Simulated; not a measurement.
# How long does PBE0 take for Ti3Se4?

Ti3Se4 has 7 atoms, and is taken here with a charge of +1 and with spin multiplicity 2. A run at the PBE0-D4/def2-TZVP level (327 basis functions) finished in 4.0 min, on 4 threads of an Arm Neoverse V1, building on an earlier run. Every run below took under five minutes.

Neighbour distances: Se–Se 2.42 Å, Ti–Se 2.37 to 2.61 Å, Ti–Ti 2.41 to 2.71 Å. Single points, run with an electronic-structure code. Settings: def2-TZVP (327 functions); unrestricted; no search from other starts; started from an earlier run. Each run used 4 threads of an Arm Neoverse V1.
- PBE-D4 (also forces): 50 s; energy −12152.60231 hartree
- r²SCAN-D4: 3.6 min; energy −12154.53005 hartree
- PBE0-D4: 4.0 min; energy −12152.89219 hartree

No ratio to PBE-D4 is drawn for r²SCAN-D4 or PBE0-D4, since the runs differ in settings. ⟨S²⟩ of the unrestricted determinant reaches 1.58, against 0.75 for a pure spin state.

The PBE0-D4 run was launched with `dft run in.yaml --threads 4 --pin off --events-out ev --progress --plain --max-ram 6963MiB`.

Each time is the wall time of a single run on a shared host, where other jobs can slow it. The program was a development build of December 2026, and later builds may differ in speed. The results hold for the settings shown, and need not be converged.
